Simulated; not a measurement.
# How long does PBE0 take for Y4?

Y4 has 4 atoms, and is taken here as neutral and with spin multiplicity 1. A run at the PBE0-D4/def2-TZVPD level (160 basis functions) needed 11 s, on 4 threads of an Arm Neoverse V1, building on an earlier run. Every run below took under a minute.

Neighbour distances: Y–Y 3.19 to 3.28 Å. Single points, run with an electronic-structure code. Settings: def2-TZVPD (160 functions); no search from other starts; core potential; started from an earlier run. Each one ran with 4 threads of an Arm Neoverse V1.
- PBE-D4: 3.7 s; energy −153.11463 hartree, HOMO–LUMO gap 0.11 eV
- PBE0-D4: 11 s; energy −153.02219 hartree, HOMO–LUMO gap 1.40 eV

No ratio is drawn from the two times, because of a start from an earlier run.

The PBE0-D4 run was launched with `dft run in.yaml --threads 4 --pin off --events-out ev --progress --plain --max-ram 3916MiB`.

Times are wall-clock times, each measured once on a host shared with other jobs, which makes it rough. The program was a development build of December 2026, and later builds may differ in speed. The results hold for the settings shown, and need not be converged.
